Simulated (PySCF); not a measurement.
C6H12P2: results and run times by method

C6H12P2 (SMILES CC#CP(CC)CP) has 20 atoms, and is taken here as neutral and with spin multiplicity 1. An NMR calculation at the PBE0/pcSseg-1 level (210 basis functions) took 35 s in PySCF, on 1 thread of an Arm Neoverse V2. Every run below took under a minute.

Neighbour distances: C–P 1.77 to 1.86 Å, C–C 1.22 to 1.52 Å, P–H 1.43 Å, C–H 1.10 Å. NMR calculations, computed with PySCF 2.14.0 (with in-house routines). Settings: pcSseg-1 (210 functions); density fitting. Each run used 1 thread of an Arm Neoverse V2.

Method   Mean C shielding (ppm)  Mean H shielding (ppm)  HOMO–LUMO gap (eV)  Wall time  Notes
PBE0     141.3                   29.41                   6.53                35 s       continuum solvent, chloroform; also field gradients
ωB97X-D  141.6                   29.67                   9.99                42 s

No cost ratio is given, since the runs differ in settings.

Times are wall-clock times, each measured once on a host shared with other jobs, which makes it rough. The results hold for the settings shown, and need not be converged.
